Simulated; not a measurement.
# The cost of calculations on CH4BFN

CH4BFN (SMILES C=[NH+]BF) has 8 atoms, and is taken here with a charge of +1 and with spin multiplicity 3, which need not be its ground state. A run at the PBE0/def2-TZVPD level (187 basis functions) needed 16 s, on 1 thread of an Intel Xeon 6975P-C (Granite Rapids). Every run below took under a minute.

Neighbour distances include: B–F 1.29 Å, C–N 1.29 Å, B–N 1.52 Å, N–H 1.03 Å. Single point, run with an electronic-structure code. Settings: def2-TZVPD (187 functions); unrestricted. PBE0 took 16 s on 1 thread of an Intel Xeon 6975P-C (Granite Rapids). Result: energy −219.38565 hartree.

Another geometry was used too. Neighbour distances include: B–F 1.28 Å, C–N 1.27 Å, B–N 1.51 Å, N–H 1.03 Å. Single point, run with an electronic-structure code. Settings: def2-SVP (76 functions); unrestricted; no search from other starts. r²SCAN-D4 took 1.7 s on 1 thread of an Intel Xeon 6975P-C (Granite Rapids). Result: energy −219.26281 hartree.

The PBE0/def2-TZVPD run was launched with `dft run input.yaml --threads 1 --pin off --max-ram 2610MiB --events-out events.jsonl --progress --plain --runs-dir runs`.

Each time is the wall time of a single run on a host shared with other jobs, which makes it rough. The program was a development build of December 2026, and later builds may differ in speed. Unless noted, its times include a search for a lower state from other starts. Results belong to these settings; their convergence is not shown here.
